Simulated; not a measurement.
Timings for InGa15N15: PBE, HSE06 and more

The system is a supercell of composition InGa15N15. A run at the HSE06 level (31 atoms, 1×1×1 shifted k mesh) finished in 24 s, on one NVIDIA H100 GPU and 2 threads of an AMD EPYC 7R13 (Zen 3). Every run below took under a minute.

Cell: 31 atoms, edges of 6.437, 6.437 and 10.487 Å, angles of 90°, 90° and 120°, 12.14 Å³ per atom. Single points with forces, run with an electronic-structure code. Settings: spin-polarised; total moment held. Each one ran with one NVIDIA H100 GPU and 2 threads of an AMD EPYC 7R13 (Zen 3).

Method  Basis                         k mesh         Gap (eV)  Largest force (eV/Å)  Net moment (μB)  Wall time
LDA     PAW (an earlier set), 420 eV  1×1×1 shifted  0.36      0.327                 1.00             4.7 s
PBE     PAW (an earlier set), 420 eV  2×2×2 shifted  none      0.886                 1.00             4.8 s
r²SCAN  PAW (an earlier set), 500 eV  1×1×1 shifted  1.01      0.240                 1.00             7.2 s
HSE06   PAW (an earlier set), 420 eV  1×1×1 shifted  1.53      0.421                 1.00             24 s

No ratio to PBE is drawn for r²SCAN or HSE06, since the runs differ in settings. The gap is 1.17 eV wider with HSE06 than with LDA. At one k point in this cell, the results of HSE06 may be off.

Times are wall-clock times, each measured once on a shared host, where other jobs can slow it. Other jobs may have used the GPU too. The times of the program are those of a development build of December 2026. With spin, its times can include a search for a lower state. Gaps lie between the cell's highest filled and lowest empty level on the k mesh. The 1×1×1 and 2×2×2 meshes are coarse, and a denser one would cost more. The results hold for the settings shown, and need not be converged.
